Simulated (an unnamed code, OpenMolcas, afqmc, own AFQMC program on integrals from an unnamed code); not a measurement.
# AlHSF at 10 levels of theory: results, times and hardware

AlHSF has 4 atoms, and is taken here as neutral and with spin multiplicity 2.

Neighbour distances: Al–S 2.20 Å, Al–F 1.67 Å, S–H 1.35 Å. Single points, run with the unnamed code. Settings: unrestricted.

| Method | Basis | Energy (hartree) | Correlation energy (hartree) | Wall time | Hardware | Notes |
| --- | --- | --- | --- | --- | --- | --- |
| PBE | def2-TZVP (111 functions) | −740.81196 | – | 1.7 s | 1 thread, AMD EPYC 7R13 (Zen 3) |  |
| r²SCAN | def2-TZVP (111 functions) | −741.12100 | – | 4.3 s | 1 thread, AMD EPYC 7R13 (Zen 3) |  |
| B3LYP | def2-TZVP (111 functions) | −741.25348 | – | 2.3 s | 1 thread, AMD EPYC 7R13 (Zen 3) |  |
| PBE0 | def2-TZVP (111 functions) | −740.86444 | – | 2.5 s | 1 thread, AMD EPYC 7R13 (Zen 3) |  |
| ωB97M-V | def2-TZVP (111 functions) | −741.14801 | – | 8.5 s | 1 thread, AMD EPYC 7R13 (Zen 3) |  |
| B2PLYP | def2-TZVP (111 functions) | −740.91756 | – | 3.7 s | 1 thread, AMD EPYC 7R13 (Zen 3) | 11 frozen orbitals |
| CCSD(T) | def2-TZVPP (129 functions) | −740.15437 | −0.52152 | 4.0 s | 1 × NVIDIA H100 + 1 thread, AMD EPYC 7R13 (Zen 3) | 11 frozen orbitals |
| CCSD(T) | def2-QZVPP (227 functions) | −740.22232 | −0.56587 | 4.1 s | 1 × NVIDIA H100 + 1 thread, AMD EPYC 7R13 (Zen 3) | 11 frozen orbitals |

No ratio to PBE/def2-TZVP is drawn for the higher levels, because of different hardware or settings or searches for a lower state.

The geometry is the same as above. Single point, computed with afqmc (an in-house AFQMC program). Settings: def2-TZVP (111 functions); unrestricted; 17 correlated electrons; integrals made beforehand; AFQMC/CISD (phaseless, with the CISD trial state; statistical error 0.26 millihartree). Result: energy −740.14869 hartree.

Another geometry was used too. Neighbour distances: Al–S 2.24 Å, Al–F 1.66 Å, S–H 1.33 Å. Single points, run with OpenMolcas 26.06. Each one ran with 1 thread of an Arm Neoverse V1.

| Method | Basis | Energy (hartree) | Dipole (D) | Notes |
| --- | --- | --- | --- | --- |
| BLYP | def2-SVP (55 functions) | −740.84716 | 0.37 | unrestricted; also forces |
| HF | def2-SVP (55 functions) | −739.27529 | 0.83 | unrestricted; also forces |
| PBE0 | def2-SVP (55 functions) | −740.50851 | 0.46 | unrestricted; also forces |
| CCSD(T) | 6-31G (37 functions) | −739.66020 | – | 11 frozen orbitals; restricted open-shell |

Neighbour distances at the start: Al–S 2.21 Å, Al–F 1.77 Å, S–H 1.41 Å. Geometry optimisation, computed with the unnamed code. Settings: def2-SVP (55 functions); unrestricted. PBE0 took 12 s on one NVIDIA H100 GPU and 1 thread of an AMD EPYC 7R13 (Zen 3). Result: energy −740.51016 hartree, dipole 2.44 D.

The AFQMC/CISD/def2-TZVP run was launched with `afqmc ham --method phaseless --trial cisd --walkers 1500 --populations 20 --least-time 60 --time-step 0.005 --steps-per-block 50 --equilibration-blocks 28 --max-blocks 4000 --target-error 0.00024 --factor-cut 1e-05 --start spin_pure --seed 1982 --release-times 0.24,0.51,0.99,1.5 --release-step 0.03 --release-every 4 --taylor-order 6`.

Each time is the wall time of a single run on a host shared with other jobs, which makes it rough. Other jobs may have used the GPU too. The unnamed code was a development build of December 2026, and later builds may differ in speed. Unless noted, its times include a search for a lower state from other starts. The results hold for the settings shown, and need not be converged.
